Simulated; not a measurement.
# The cost of calculations on B17N17Cl

The system is a supercell of composition B17N17Cl. A run at the HSE06 level (35 atoms, 1×1×1 shifted k mesh) finished in 49 s, on one NVIDIA H100 GPU and 2 threads of an AMD EPYC 7R13 (Zen 3), building on an earlier run. Every run below took under a minute.

Cell: 35 atoms, edges of 7.465, 7.465 and 6.495 Å, angles of 90°, 90° and 120°, 8.96 Å³ per atom. Single points with forces, run with an electronic-structure code. Settings: a 1×1×1 shifted k mesh; spin-polarised; total moment held. Each one ran with one NVIDIA H100 GPU and 2 threads of an AMD EPYC 7R13 (Zen 3).

| Method | Basis | Gap (eV) | Largest force (eV/Å) | Net moment (μB) | Wall time | Notes |
| --- | --- | --- | --- | --- | --- | --- |
| PBE | PAW (an earlier set), 550 eV | 1.10 | 0.014 | 1.00 | 7.9 s |  |
| r²SCAN | PAW (an earlier set), 500 eV | 1.42 | 0.267 | 1.00 | 9.6 s |  |
| HSE06 | PAW (an earlier set), 420 eV | 2.26 | 0.307 | 1.00 | 49 s | started from an earlier run; also populations, field gradients and analysis of states |

No ratio to PBE is drawn for r²SCAN or HSE06, since the runs differ in settings. At one k point in this cell, the results of HSE06 may be off.

Times are wall-clock times, each measured once on a host shared with other jobs, which makes it rough. Other jobs may have used the GPU too. The times of the program are those of a development build of December 2026. With spin, its times can include a search for a lower state. Gaps lie between the cell's highest filled and lowest empty level on the k mesh. The 1×1×1 mesh is coarse, and a denser one would cost more. The results hold for the settings shown, and need not be converged.
